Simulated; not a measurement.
# C4H6S: results and run times by method

C4H6S (SMILES CC(C)=C=S) has 11 atoms, and is taken here as neutral and with spin multiplicity 1. A run at the CCSD(T)/def2-TZVPP level (250 basis functions) needed 33 s, on 4 threads of an AMD EPYC 9R45 (Zen 5).

Neighbour distances: C–S 1.56 Å, C–C 1.31 to 1.50 Å, C–H 1.09 to 1.10 Å. Single points, run with an electronic-structure code. Hardware for each run: 4 threads of an AMD EPYC 9R45 (Zen 5).

| Method | Basis | Energy (hartree) | Correlation energy (hartree) | HOMO–LUMO gap (eV) | Dipole (D) | Wall time | Notes |
| --- | --- | --- | --- | --- | --- | --- | --- |
| PBE-D4 | def2-TZVPP (250 functions) | −553.88451 | – | 2.11 | 1.86 | 0.90 s | also forces |
| r²SCAN-D4 | def2-TZVPP (250 functions) | −554.13672 | – | 2.43 | 2.01 | 1.4 s | also forces |
| PBE0-D4 | def2-TZVPP (250 functions) | −553.93078 | – | 4.10 | – | 0.95 s |  |
| ωB97M-V | def2-TZVPP (250 functions) | −554.15532 | – | 8.30 | 1.92 | 3.2 s | also forces |
| ωB97X-V | def2-TZVPP (250 functions) | −554.14546 | – | 8.48 | – | 2.4 s |  |
| B2PLYP | def2-TZVPP (250 functions) | −553.98618 | – | – | – | 2.0 s | 9 frozen orbitals |
| MP2 | def2-QZVPP (478 functions) | −553.42270 | −0.88517 | – | – | 8.0 s | 9 frozen orbitals |
| CCSD(T) | def2-TZVPP (250 functions) | −553.43429 | −0.91473 | – | – | 33 s | 9 frozen orbitals |

With matching settings and hardware, B2PLYP/def2-TZVPP took about 0.87 times as long as ωB97X-V/def2-TZVPP, and CCSD(T)/def2-TZVPP about 14 times. A ratio under one can come from fewer iterations or a quieter host. No ratio to ωB97X-V/def2-TZVPP is drawn for MP2/def2-QZVPP, since the runs differ in settings.

The CCSD(T)/def2-TZVPP run was launched with `dft run in.yaml --threads 4 --pin off --events-out ev --progress --plain --max-ram 10444MiB`.

Each time is the wall time of a single run on a shared host, where other jobs can slow it. The program was a development build of December 2026, and later builds may differ in speed. Unless noted, its times include a search for a lower state from other starts. The results hold for the settings shown, and need not be converged.
